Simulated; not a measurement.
# C3H7BO at 4 levels of theory: results, times and hardware

C3H7BO (SMILES BC=COC) has 12 atoms, and is taken here as neutral and with spin multiplicity 1. A run at the MP2/def2-TZVPP level (253 basis functions) took 13 s, on 2 threads of an AMD EPYC (Zen 3).

Neighbour distances include: C–O 1.33 to 1.42 Å, C–C 1.37 Å, B–C 1.52 Å, C–H 1.10 Å. Single points, run with an electronic-structure code. Hardware for each run: 2 threads of an AMD EPYC (Zen 3).

| Method | Basis | Energy (hartree) | Correlation energy (hartree) | Wall time | Notes |
| --- | --- | --- | --- | --- | --- |
| MP2 | def2-TZVPP (253 functions) | −218.10306 | −0.83281 | 13 s | 5 frozen orbitals |
| CCSD(T) | def2-SVP (105 functions) | −217.77139 | −0.74960 | 19 s | 5 frozen orbitals |

No ratio is drawn from the two times, since the runs differ in settings.

Another geometry was used too. Neighbour distances include: C–O 1.34 to 1.41 Å, C–C 1.34 Å, B–C 1.52 Å, C–H 1.08 to 1.09 Å. Single point, run with an electronic-structure code. Settings: pcseg-3 (531 functions). PBE0 took 6.3 s on 4 threads of an Intel Xeon Platinum 8488C (Sapphire Rapids). Result: energy −218.38816 hartree, HOMO–LUMO gap 5.73 eV.

Another geometry was used too. Neighbour distances include: C–O 1.34 to 1.41 Å, C–C 1.35 Å, B–C 1.53 Å, C–H 1.08 to 1.10 Å. Single point, computed with an electronic-structure code. Settings: def2-SVP (105 functions); no search from other starts. r²SCAN-D4 took 3.6 s on 2 threads of an AMD EPYC (Zen 3). Result: energy −218.25270 hartree, HOMO–LUMO gap 3.98 eV.

The MP2/def2-TZVPP run was launched with `dft run input.yaml --threads 2 --pin off --max-ram 5220MiB --events-out events.jsonl --progress --plain --runs-dir runs`.

Times are wall-clock times, each measured once on a shared host, where other jobs can slow it. The program was a development build of December 2026, and later builds may differ in speed. Unless noted, its times include a search for a lower state from other starts. The results hold for the settings shown, and need not be converged.
